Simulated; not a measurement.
# Timings for NaW18S36: PBE, HSE06 and more

The system is a supercell of composition NaW18S36. A run at the HSE06 level (55 atoms, 1×1×1 shifted k mesh) needed 8.0 min, on 8 threads of an Intel Xeon Platinum 8259CL (Cascade Lake), building on an earlier run. Every run below took under ten minutes.

Cell: 55 atoms, edges of 9.381, 9.381 and 12.165 Å, angles of 90°, 90° and 120°, 16.86 Å³ per atom. Single points with forces, computed with an electronic-structure code. Settings: a 1×1×1 shifted k mesh; spin-polarised; total moment held. Each run used 8 threads of an Intel Xeon Platinum 8259CL (Cascade Lake).
- PBE (plane waves to 550 eV with PAW (an earlier set)): 34 s; gap 0.04 eV, largest force 0.020 eV/Å, net moment 1.00 μB
- r²SCAN (plane waves to 500 eV with PAW (an earlier set)): 64 s; gap 0.06 eV, largest force 0.342 eV/Å, net moment 1.00 μB
- HSE06 (plane waves to 420 eV with PAW (an earlier set); started from an earlier run; also populations, field gradients and analysis of states): 8.0 min; largest force 0.533 eV/Å

No ratio to PBE is drawn for r²SCAN or HSE06, since the runs differ in settings. At one k point in this cell, the results of HSE06 may be off.

The HSE06 run was launched with `dft run input.yaml --threads 8 --pin off --max-ram 18841MiB --backend cpu --events-out ev --progress --plain --runs-dir out`.

Each time is the wall time of a single run on a shared host, where other jobs can slow it. The program was a development build of December 2026, and later builds may differ in speed. With spin, its times can include a search for a lower state. Gaps lie between the cell's highest filled and lowest empty level on the k mesh. The 1×1×1 mesh is coarse, and a denser one would cost more. Results belong to these settings; their convergence is not shown here.
